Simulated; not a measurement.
# Timings for CHFGaOS: HF and r²SCAN

CHFGaOS has 6 atoms, and is taken here with a charge of +1 and with spin multiplicity 1. A run at the r²SCAN-D4/def2-SVP level (97 basis functions) finished in 1.2 s, on 1 thread of an AMD EPYC 9R45 (Zen 5).

Neighbour distances include: Ga–O 2.08 Å, S–F 1.61 Å, C–S 1.69 Å, C–O 1.25 Å. Single points, run with an electronic-structure code. Each run used 1 thread of an AMD EPYC 9R45 (Zen 5).

| Method | Basis | Energy (hartree) | HOMO–LUMO gap (eV) | Wall time | Notes |
| --- | --- | --- | --- | --- | --- |
| r²SCAN-D4 | def2-SVP (97 functions) | −2535.87223 | 4.23 | 1.2 s | no search from other starts |
| HF | STO-3G (43 functions) | −2503.67069 | – | 0.94 s |  |

No cost ratio is given, since the runs differ in settings.

The r²SCAN-D4/def2-SVP run was launched with `dft run input.yaml --threads 1 --pin off --max-ram 2610MiB --events-out events.jsonl --progress --plain --runs-dir runs`.

Each time is the wall time of a single run on a host shared with other jobs, which makes it rough. The times of the program are those of a development build of December 2026. Unless noted, its times include a search for a lower state from other starts. The results hold for the settings shown, and need not be converged.
